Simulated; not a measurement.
# C2H6AlN: results and run times by method

C2H6AlN (SMILES C=[C](N)[AlH2]) has 10 atoms, and is taken here as neutral and with spin multiplicity 1. A run at the CCSD(T)/def2-TZVPP level (219 basis functions) took 82 s, on 2 threads of an Arm Neoverse V1. Every run below took under five minutes.

Neighbour distances include: Al–C 1.95 Å, C–N 1.38 Å, C–C 1.35 Å, Al–H 1.58 to 1.59 Å. Single points, computed with an electronic-structure code. Each run used 2 threads of an Arm Neoverse V1.

| Method | Basis | Energy (hartree) | Correlation energy (hartree) | HOMO–LUMO gap (eV) | Dipole (D) | Wall time | Notes |
| --- | --- | --- | --- | --- | --- | --- | --- |
| BLYP-D4 | def2-TZVPP (219 functions) | −376.98521 | – | 2.75 | – | 2.6 s |  |
| revPBE-D4 | def2-TZVPP (219 functions) | −376.95186 | – | 2.82 | – | 2.7 s |  |
| B97M-V | def2-TZVPP (219 functions) | −376.96375 | – | 3.11 | – | 12 s |  |
| r²SCAN-D4 | def2-TZVPP (219 functions) | −376.91545 | – | 3.23 | 1.69 | 6.5 s | also forces |
| HSE06-D4 | def2-TZVPP (219 functions) | −376.73542 | – | 3.87 | – | 3.7 s |  |
| PBE0-D4 | def2-TZVPP (219 functions) | −376.74967 | – | 4.63 | – | 3.4 s |  |
| r²SCAN0-D4 | def2-TZVPP (219 functions) | −376.89481 | – | 4.92 | – | 6.0 s |  |
| B2PLYP | def2-TZVPP (219 functions) | −376.78834 | – | – | – | 6.5 s | 8 frozen orbitals |
| MP2 | def2-QZVPP (421 functions) | −376.29285 | −0.66108 | – | – | 25 s | 8 frozen orbitals |
| RPA@PBE | def2-TZVPP (219 functions) | −376.62379 | −1.05064 | – | – | 7.0 s | 8 frozen orbitals |
| CCSD(T) | def2-TZVPP (219 functions) | −376.30198 | −0.68378 | – | – | 82 s | 8 frozen orbitals |

On like hardware and at like settings, B2PLYP/def2-TZVPP took about 2.5 times as long as BLYP-D4/def2-TZVPP, RPA@PBE/def2-TZVPP about 2.7 times and CCSD(T)/def2-TZVPP about 31 times. No ratio to BLYP-D4/def2-TZVPP is drawn for r²SCAN-D4/def2-TZVPP or MP2/def2-QZVPP, since the runs differ in settings.

The CCSD(T)/def2-TZVPP run was launched with `dft run in.yaml --threads 2 --pin off --events-out ev --progress --plain --max-ram 4352MiB`.

Times are wall-clock times, each measured once on a shared host, where other jobs can slow it. The program was a development build of December 2026, and later builds may differ in speed. Unless noted, its times include a search for a lower state from other starts. The results hold for the settings shown, and need not be converged.
